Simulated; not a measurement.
# Timings for ZnSi53: PBE, HSE06 and more

The system is a supercell of composition ZnSi53 with a charge of −2 per cell. A run at the HSE06 level (54 atoms, 1×1×1 shifted k mesh) needed 17 s, on one NVIDIA H100 GPU and 4 threads of an AMD EPYC 7R13 (Zen 3), building on an earlier run. Every run below took under a minute.

Cell: 54 atoms, edges of 11.603 Å, angles of 60°, 20.46 Å³ per atom. Single points with forces, run with an electronic-structure code. Settings: no spin polarisation. Each run used one NVIDIA H100 GPU and 4 threads of an AMD EPYC 7R13 (Zen 3).

| Method | Basis | k mesh | Gap (eV) | Largest force (eV/Å) | Wall time | Notes |
| --- | --- | --- | --- | --- | --- | --- |
| PBE | PAW (an earlier set), 420 eV | 2×2×2 shifted | 0.50 | 0.012 | 5.2 s | started from an earlier run; also populations and analysis of states |
| r²SCAN | PAW (an earlier set), 500 eV | 2×2×2 shifted | 0.68 | 0.017 | 2.8 s |  |
| HSE06 | PAW (an earlier set), 420 eV | 1×1×1 shifted | – | 0.269 | 17 s | started from an earlier run; also populations and analysis of states |

No ratio to PBE is drawn for r²SCAN or HSE06, since the runs differ in settings. At one k point in this cell, the results of HSE06 may be off.

Times are wall-clock times, each measured once on a host shared with other jobs, which makes it rough. Other jobs may have used the GPU too. The program was a development build of December 2026, and later builds may differ in speed. Gaps lie between the cell's highest filled and lowest empty level on the k mesh. The results hold for the settings shown, and need not be converged.
